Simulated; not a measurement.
# C2Br2ClF3: results and run times by method

C2Br2ClF3 (SMILES FC(F)(Br)C(F)(Cl)Br) has 8 atoms, and is taken here as neutral and with spin multiplicity 3, which need not be its ground state. A run at the B3LYP-D4/def2-TZVP level (288 basis functions) needed 5.5 min, on 2 threads of an Intel Xeon at 2.5 GHz (Skylake/Cascade Lake). Every run below took under ten minutes.

Neighbour distances: C–Br 1.96 Å, C–Cl 1.76 Å, C–F 1.34 Å, C–C 1.56 Å. Single point with forces, computed with an electronic-structure code. Settings: def2-TZVP (288 functions); unrestricted. B3LYP-D4 took 5.5 min on 2 threads of an Intel Xeon at 2.5 GHz (Skylake/Cascade Lake). Result: energy −5984.31133 hartree, dipole 1.00 D.

Another geometry was used too. Neighbour distances: C–Br 1.93 Å, C–Cl 1.75 Å, C–F 1.32 to 1.36 Å, C–C 1.53 Å. The geometry need not be a minimum. Single point, computed with an electronic-structure code. Settings: def2-TZVP (288 functions); unrestricted; scalar-relativistic. HF took 10 s on one NVIDIA H100 GPU and 2 threads of an AMD EPYC 7R13 (Zen 3). Result: energy −6029.35013 hartree.

The B3LYP-D4 run was launched with `dft run input.yaml --threads 2 --pin off --max-ram 6144MiB --backend cpu --events-out ev --progress --plain --runs-dir out`.

Times are wall-clock times, each measured once on a shared host, where other jobs can slow it. Other jobs may have used the GPU too. The program was a development build of December 2026, and later builds may differ in speed. Unless noted, its times include a search for a lower state from other starts. The results hold for the settings shown, and need not be converged.
